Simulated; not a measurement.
# How long does HSE06 take for WSi32?

The system is a supercell of composition WSi32. A run at the HSE06 level (33 atoms, 1×1×1 shifted k mesh) needed 26 s, on 8 threads of an Intel Xeon Platinum 8259CL (Cascade Lake), building on an earlier run. Every run below took under a minute.

Cell: 33 atoms, edges of 9.474 Å, angles of 109.5°, 19.84 Å³ per atom. Single points with forces, run with an electronic-structure code. Settings: a 1×1×1 shifted k mesh; no spin polarisation. Each one ran with 8 threads of an Intel Xeon Platinum 8259CL (Cascade Lake).
- LDA (plane waves to 420 eV with PAW (an earlier set)): 3.5 s; gap 0.64 eV, largest force 0.180 eV/Å
- PBE (plane waves to 550 eV with PAW (an earlier set)): 4.4 s; gap 0.68 eV, largest force 0.006 eV/Å
- r²SCAN (plane waves to 500 eV with PAW (an earlier set)): 7.9 s; gap 0.82 eV, largest force 0.201 eV/Å
- HSE06 (plane waves to 420 eV with PAW (an earlier set); started from an earlier run; also populations and analysis of states): 26 s; largest force 0.232 eV/Å

No ratio to PBE is drawn for r²SCAN or HSE06, since the runs differ in settings. At one k point in this cell, the results of HSE06 may be off.

The HSE06 run was launched with `dft run input.yaml --threads 8 --pin off --max-ram 18841MiB --backend cpu --events-out ev --progress --plain --runs-dir out`.

Times are wall-clock times, each measured once on a shared host, where other jobs can slow it. The program was a development build of December 2026, and later builds may differ in speed. Gaps lie between the cell's highest filled and lowest empty level on the k mesh. The 1×1×1 mesh is coarse, and a denser one would cost more. Results belong to these settings; their convergence is not shown here.
